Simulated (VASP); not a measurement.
Th3Gd: results and run times by method

The system is a crystal of composition Th3Gd. A run at the r²SCAN level (4 atoms, 8×8×8 k mesh) needed 54 min in VASP, with 1 MPI rank on an AMD EPYC (Zen 5).

Cell: 4 atoms, space group Pm-3m, edges of 5.100 Å, angles of 90°, 33.16 Å³ per atom. Single points with populations, run with VASP 6.6.1. Settings: an 8×8×8 k mesh; spin-polarised.

Method  Basis                 Gap (eV)  Pressure (GPa)  Net moment (μB)  Wall time  Hardware
LDA     PAW (Gd, Th), 600 eV  none      −5.7            7.04             14 min     1 MPI rank, Intel Xeon
PBE     PAW (Gd, Th), 600 eV  none      −1.4            7.13             26 min     1 MPI rank, Intel Xeon
r²SCAN  PAW (Gd, Th), 800 eV  none      −1.4            7.34             54 min     1 MPI rank, AMD EPYC (Zen 5)

No ratio to PBE is drawn for r²SCAN, since the runs differ in hardware and settings. The time of r²SCAN includes a first step with PBE, which took 24 min.

Each step of the r²SCAN run was launched with:
    mpirun -np 1 vasp_std > vasp.out

Each time is the wall time of a single run on a host shared with other jobs, which makes it rough. Results belong to these settings; their convergence is not shown here.
